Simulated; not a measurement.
# C2HBeN: results and run times by method

C2HBeN (SMILES [BeH][N]=C=[C]) has 5 atoms, and is taken here as neutral and with spin multiplicity 3, which need not be its ground state. A run at the r²SCAN-D4/def2-SVP level (56 basis functions) took 4.2 s, on 1 thread of an Intel Xeon at 2.5 GHz (Skylake/Cascade Lake).

Neighbour distances: C–N 1.21 Å, C–C 1.31 Å, Be–N 1.52 Å, Be–H 1.26 Å. Single points, computed with an electronic-structure code. Settings: unrestricted. Each run used 1 thread of an Intel Xeon at 2.5 GHz (Skylake/Cascade Lake).

| Method | Basis | Energy (hartree) | Wall time | Notes |
| --- | --- | --- | --- | --- |
| r²SCAN-D4 | def2-SVP (56 functions) | −145.95673 | 4.2 s | no search from other starts |
| HF | STO-3G (21 functions) | −143.41854 | 1.2 s |  |

No ratio is drawn from the two times, since the runs differ in settings.

The r²SCAN-D4/def2-SVP run was launched with `dft run input.yaml --threads 1 --pin off --max-ram 2610MiB --events-out events.jsonl --progress --plain --runs-dir runs`.

Times are wall-clock times, each measured once on a host shared with other jobs, which makes it rough. The times of the program are those of a development build of December 2026. Unless noted, its times include a search for a lower state from other starts. Results belong to these settings; their convergence is not shown here.
